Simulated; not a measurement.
# The cost of calculations on C3H6CaO

C3H6CaO has 11 atoms, and is taken here as neutral and with spin multiplicity 1. A run at the CCSD(T)/def2-SVP level (110 basis functions) took 15 s, on 2 threads of an Arm Neoverse V1. Every run below took under a minute.

Neighbour distances include: Ca–O 2.17 Å, Ca–C 2.60 to 2.65 Å, C–O 1.30 Å, C–C 1.39 to 1.51 Å. Single points, run with an electronic-structure code. Hardware for each run: 2 threads of an Arm Neoverse V1.

| Method | Basis | Energy (hartree) | Correlation energy (hartree) | HOMO–LUMO gap (eV) | Dipole (D) | Wall time | Notes |
| --- | --- | --- | --- | --- | --- | --- | --- |
| PBE0 | def2-TZVPD (241 functions) | −870.42697 | – | 4.80 | 3.35 | 11 s | also forces |
| MP2 | def2-TZVPP (244 functions) | −869.76367 | −0.95673 | – | – | 6.9 s | 9 frozen orbitals |
| CCSD(T) | def2-SVP (110 functions) | −869.30100 | −0.79993 | – | – | 15 s | 9 frozen orbitals |

No ratio to PBE0/def2-TZVPD is drawn for MP2/def2-TZVPP or CCSD(T)/def2-SVP, since the runs differ in settings.

Another geometry was used too. Neighbour distances include: Ca–O 1.97 Å, Ca–C 2.29 to 2.51 Å, C–O 1.29 Å, C–C 1.36 to 1.52 Å. Single point, run with an electronic-structure code. Settings: def2-SVP (110 functions); no search from other starts. r²SCAN-D4 took 2.8 s on 2 threads of an Arm Neoverse V1. Result: energy −870.34698 hartree.

The CCSD(T)/def2-SVP run was launched with `dft run input.yaml --threads 2 --pin off --max-ram 4350MiB --events-out events.jsonl --progress --plain --runs-dir runs`.

Times are wall-clock times, each measured once on a host shared with other jobs, which makes it rough. The program was a development build of December 2026, and later builds may differ in speed. Unless noted, its times include a search for a lower state from other starts. Results belong to these settings; their convergence is not shown here.
